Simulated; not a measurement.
# Sn3Ge2Te5 at 2 levels of theory: results, times and hardware

The system is a crystal of composition Sn3Ge2Te5. A run at the r²SCAN level (10 atoms, 12×12×12 k mesh) took 11 min, on 4 threads of an Arm Neoverse V2.

Cell: 10 atoms, space group I4/mmm, edges of 15.956 Å, angles of 164°, 164° and 22.7°, 30.74 Å³ per atom. Single points with forces and stress, run with an electronic-structure code. Settings: no spin polarisation. Each run used 4 threads of an Arm Neoverse V2.
- PBE (plane waves to 420 eV with PAW; 6×6×6 mesh): 12 s; gap 0.20 eV, pressure 0.1 GPa, largest force 0.011 eV/Å
- r²SCAN (plane waves to 500 eV with PAW; 12×12×12 mesh; also bands on a path, DOS, Bader charges, populations and fields on a grid): 11 min; gap 0.11 eV, pressure −0.9 GPa, largest force 0.060 eV/Å

No ratio is drawn from the two times, since the runs differ in settings.

The r²SCAN run was launched with `dft run input.yaml --threads 4 --pin off --max-ram 8192MiB --backend cpu --events-out ev --progress --plain --runs-dir out`.

Times are wall-clock times, each measured once on a host shared with other jobs, which makes it rough. The times of the program are those of a development build of December 2026. Gaps are read on the k mesh, which can miss the band edges. Results belong to these settings; their convergence is not shown here.
